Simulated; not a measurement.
# Timings for In6O: PBE and r²SCAN

The system is a crystal of composition In6O. A run at the r²SCAN level (7 atoms, 6×6×6 k mesh) finished in 22 s, on 1 thread of an Intel Xeon 6975P-C (Granite Rapids). Every run below took under five minutes.

Starting cell: 7 atoms, space group R-3, edges of 6.515 Å, angles of 54.5°, 24.39 Å³ per atom. Relaxation of cell and atoms, run with an electronic-structure code. Further output: fields on a grid. Settings: plane waves to 420 eV with PAW; a 6×6×6 k mesh; no spin polarisation. PBE took 2.0 min on 1 thread of an Intel Xeon 6975P-C (Granite Rapids). Result: relaxed volume 24.43 Å³/atom, no gap.

Another cell: 7 atoms, space group R-3, edges of 6.705 Å, angles of 51.6°, 24.43 Å³ per atom. Single point with forces and stress, run with an electronic-structure code. Settings: plane waves to 500 eV with PAW; a 6×6×6 k mesh; no spin polarisation. r²SCAN took 22 s on 1 thread of an Intel Xeon 6975P-C (Granite Rapids). Result: no gap, pressure −2.1 GPa, largest force 0.080 eV/Å.

The r²SCAN run was launched with `dft run input.yaml --threads 1 --pin off --max-ram 2560MiB --backend cpu --events-out ev --progress --plain --runs-dir out`.

Times are wall-clock times, each measured once on a host shared with other jobs, which makes it rough. The program was a development build of December 2026, and later builds may differ in speed. The results hold for the settings shown, and need not be converged.
